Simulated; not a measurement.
# C2H2ClFOZr at 11 levels of theory: results, times and hardware

C2H2ClFOZr (SMILES C#[C][Zr]([OH])([F])[Cl]) has 8 atoms, and is taken here as neutral and with spin multiplicity 1. A run at the CCSD(T)/def2-TZVPP level (250 basis functions) finished in 5.8 min, on 4 threads of an Arm Neoverse V1. Every run below took under ten minutes.

Neighbour distances include: Zr–Cl 2.35 Å, Zr–F 1.89 Å, Zr–O 1.89 Å, Zr–C 2.18 Å. Single points, computed with an electronic-structure code. Settings: core potential. Each run used 4 threads of an Arm Neoverse V1.

| Method | Basis | Energy (hartree) | Correlation energy (hartree) | HOMO–LUMO gap (eV) | Dipole (D) | Wall time | Notes |
| --- | --- | --- | --- | --- | --- | --- | --- |
| LDA | def2-TZVPP (250 functions) | −756.56888 | – | 4.32 | – | 1.5 s |  |
| revPBE-D4 | def2-TZVPP (250 functions) | −759.94223 | – | 4.38 | – | 2.7 s |  |
| B97M-V | def2-TZVPP (250 functions) | −759.88822 | – | 4.76 | – | 12 s |  |
| r²SCAN-D4 | def2-TZVPP (250 functions) | −759.92479 | – | 4.76 | 2.60 | 6.5 s | also forces |
| HSE06-D4 | def2-TZVPP (250 functions) | −759.59465 | – | 5.58 | – | 4.1 s |  |
| PBE0-D4 | def2-TZVPP (250 functions) | −759.61531 | – | 6.36 | – | 4.0 s |  |
| r²SCANh-D4 | def2-TZVPP (250 functions) | −759.89025 | – | 5.50 | – | 7.0 s |  |
| B2PLYP | def2-TZVPP (250 functions) | −759.67653 | – | – | – | 7.5 s | 9 frozen orbitals |
| MP2 | def2-QZVPP (439 functions) | −759.03923 | −1.45436 | – | – | 18 s | 9 frozen orbitals |
| RPA@PBE | def2-TZVPP (250 functions) | −759.48725 | −2.01987 | – | – | 7.5 s | 9 frozen orbitals |
| CCSD(T) | def2-TZVPP (250 functions) | −758.95271 | −1.39591 | – | – | 5.8 min | 9 frozen orbitals |

At the same numerical settings on the same kind of machine, B2PLYP/def2-TZVPP took about 5.0 times as long as LDA/def2-TZVPP, RPA@PBE/def2-TZVPP about 5.0 times and CCSD(T)/def2-TZVPP about 230 times. No ratio to LDA/def2-TZVPP is drawn for r²SCAN-D4/def2-TZVPP or MP2/def2-QZVPP, since the runs differ in settings.

The CCSD(T)/def2-TZVPP run was launched with `dft run in.yaml --threads 4 --pin off --events-out ev --progress --plain --max-ram 10444MiB`.

Each time is the wall time of a single run on a host shared with other jobs, which makes it rough. The program was a development build of December 2026, and later builds may differ in speed. Unless noted, its times include a search for a lower state from other starts. The results hold for the settings shown, and need not be converged.
